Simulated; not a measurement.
# Timings for C4H15HfNO4: PBE, CCSD(T) and more

C4H15HfNO4 has 25 atoms, and is taken here as neutral and with spin multiplicity 1. A run at the CCSD(T)/def2-TZVP level (400 basis functions) finished in 35 s, on one NVIDIA H100 GPU and 4 threads of an AMD EPYC 7R13 (Zen 3). Every run below took under a minute.

Neighbour distances include: Hf–O 1.94 to 1.97 Å, Hf–N 2.43 Å, C–O 1.38 Å, N–H 1.02 Å. Single points, run with an electronic-structure code. Settings: core potential. Each run used one NVIDIA H100 GPU and 4 threads of an AMD EPYC 7R13 (Zen 3).

| Method | Basis | Energy (hartree) | Dipole (D) | Wall time | Notes |
| --- | --- | --- | --- | --- | --- |
| LDA | def2-TZVPP | −561.35006 | 2.39 | 2.9 s | also forces |
| PBE-D4 | def2-TZVPP | −565.01101 | 2.54 | 2.8 s | also forces |
| B97M-V | def2-TZVPP | −565.49879 | 2.75 | 5.0 s | also forces |
| r²SCAN-D4 | def2-TZVPP | −565.33976 | 2.64 | 2.9 s | also forces |
| B3LYP-D4 | def2-TZVPP | −565.65482 | 2.59 | 2.9 s | also forces |
| PBE0-D4 | def2-TZVPP | −565.00218 | 2.66 | 4.6 s | also forces |
| ωB97M-V | def2-TZVPP | −565.30004 | 2.68 | 4.3 s | also forces |
| B2PLYP | def2-TZVPP | −565.10034 | – | 3.2 s |  |
| MP2 | def2-TZVPP | −564.27268 | – | 2.6 s |  |
| CCSD(T) | def2-TZVP (400 functions) | −564.33071 | – | 35 s |  |

No ratio to PBE-D4/def2-TZVPP is drawn for the higher levels, because of different settings or a GPU on a shared host.

Each time is the wall time of a single run on a shared host, where other jobs can slow it. Other jobs may have used the GPU too. The program was a development build of December 2026, and later builds may differ in speed. Unless noted, its times include a search for a lower state from other starts. The results hold for the settings shown, and need not be converged.
